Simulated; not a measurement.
# The cost of calculations on BSiH4SF

BSiH4SF (SMILES FB[SiH2]S) has 8 atoms, and is taken here as neutral and with spin multiplicity 1. A run at the CCSD(T)/def2-TZVPP level (202 basis functions) took 83 s, on 2 threads of an Arm Neoverse V1. Every run below took under five minutes.

Neighbour distances include: Si–S 2.15 Å, B–Si 2.03 Å, B–F 1.32 Å, S–H 1.34 Å. Single points, run with an electronic-structure code. Hardware for each run: 2 threads of an Arm Neoverse V1.

| Method | Basis | Energy (hartree) | Correlation energy (hartree) | HOMO–LUMO gap (eV) | Dipole (D) | Wall time | Notes |
| --- | --- | --- | --- | --- | --- | --- | --- |
| LDA | def2-TZVPP (202 functions) | −811.43206 | – | 3.11 | – | 1.9 s |  |
| BLYP-D4 | def2-TZVPP (202 functions) | −814.89631 | – | 3.31 | – | 2.7 s |  |
| B97M-V | def2-TZVPP (202 functions) | −814.71318 | – | 3.81 | – | 14 s |  |
| r²SCAN-D4 | def2-TZVPP (202 functions) | −814.80101 | – | 3.81 | 0.66 | 7.0 s | also forces |
| HSE06-D4 | def2-TZVPP (202 functions) | −814.50329 | – | 4.63 | – | 4.0 s |  |
| PBE0-D4 | def2-TZVPP (202 functions) | −814.52369 | – | 5.40 | – | 3.6 s |  |
| r²SCANh-D4 | def2-TZVPP (202 functions) | −814.79200 | – | 4.58 | – | 7.0 s |  |
| B2PLYP | def2-TZVPP (202 functions) | −814.58528 | – | – | – | 6.5 s | 12 frozen orbitals |
| MP2 | def2-QZVPP (374 functions) | −813.78339 | −0.70104 | – | – | 24 s | 12 frozen orbitals |
| RPA@PBE | def2-TZVPP (202 functions) | −814.10316 | −1.10191 | – | – | 6.0 s | 12 frozen orbitals |
| CCSD(T) | def2-TZVPP (202 functions) | −813.77386 | −0.71734 | – | – | 83 s | 12 frozen orbitals |

With matching settings and hardware, B2PLYP/def2-TZVPP took about 3.4 times as long as LDA/def2-TZVPP, RPA@PBE/def2-TZVPP about 3.2 times and CCSD(T)/def2-TZVPP about 44 times. No ratio to LDA/def2-TZVPP is drawn for r²SCAN-D4/def2-TZVPP or MP2/def2-QZVPP, since the runs differ in settings.

The CCSD(T)/def2-TZVPP run was launched with `dft run in.yaml --threads 2 --pin off --events-out ev --progress --plain --max-ram 4352MiB`.

Each time is the wall time of a single run on a host shared with other jobs, which makes it rough. The program was a development build of December 2026, and later builds may differ in speed. Unless noted, its times include a search for a lower state from other starts. Results belong to these settings; their convergence is not shown here.
